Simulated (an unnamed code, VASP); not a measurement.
# The cost of calculations on YAl3N4

The system is a crystal of composition YAl3N4. A run at the HSE06 level (8 atoms, 6×4×6 k mesh) finished in 3.0 min in the unnamed code, on 8 threads of an Arm Neoverse N1.

Cell: 8 atoms, space group Cm, edges of 3.274, 5.736 and 6.168 Å, angles of 118.1°, 105.4° and 90°, 12.18 Å³ per atom. Single points with forces and stress, computed with the unnamed code. Settings: no spin polarisation.

| Method | Basis | k mesh | Gap (eV) | Pressure (GPa) | Largest force (eV/Å) | Wall time | Hardware | Notes |
| --- | --- | --- | --- | --- | --- | --- | --- | --- |
| PBEsol | PAW (an earlier set), 420 eV | 6×4×6 | 2.40 | 0.0 | 0.001 | 5.1 s | 3 threads, Intel Xeon at 2.3 GHz |  |
| r²SCAN | PAW (an earlier set), 500 eV | 10×6×10 | 2.96 | 0.5 | 0.222 | 12 s | 4 threads, Intel Xeon 6975P-C (Granite Rapids) |  |
| HSE06 | PAW (an earlier set), 420 eV | 6×4×6 | 3.69 | −0.4 | 0.176 | 3.0 min | 8 threads, Arm Neoverse N1 | also bands on a path |

No ratio to PBEsol is drawn for r²SCAN or HSE06, since the runs differ in hardware and settings. From PBEsol to HSE06 the gap goes from 2.40 to 3.69 eV.

Starting cell: 8 atoms, space group Cm, edges of 3.270, 5.732 and 6.198 Å, angles of 118.2°, 105.3° and 90°, 12.22 Å³ per atom. Relaxation of cell and atoms, run with VASP 6.6.1. Settings: plane waves to 660 eV with PAW (Al, N, Y_sv); a 10×6×10 k mesh; no spin polarisation; r²SCAN. Result: relaxed volume 12.20 Å³/atom, gap 3.01 eV.

The HSE06 run was launched with `dft run input.yaml --threads 8 --pin off --max-ram 22528MiB --backend cpu --events-out ev --progress --plain --runs-dir out`.

Each time is the wall time of a single run on a host shared with other jobs, which makes it rough. The unnamed code was a development build of December 2026, and later builds may differ in speed. Gaps are read on the k mesh, which can miss the band edges. The results hold for the settings shown, and need not be converged.
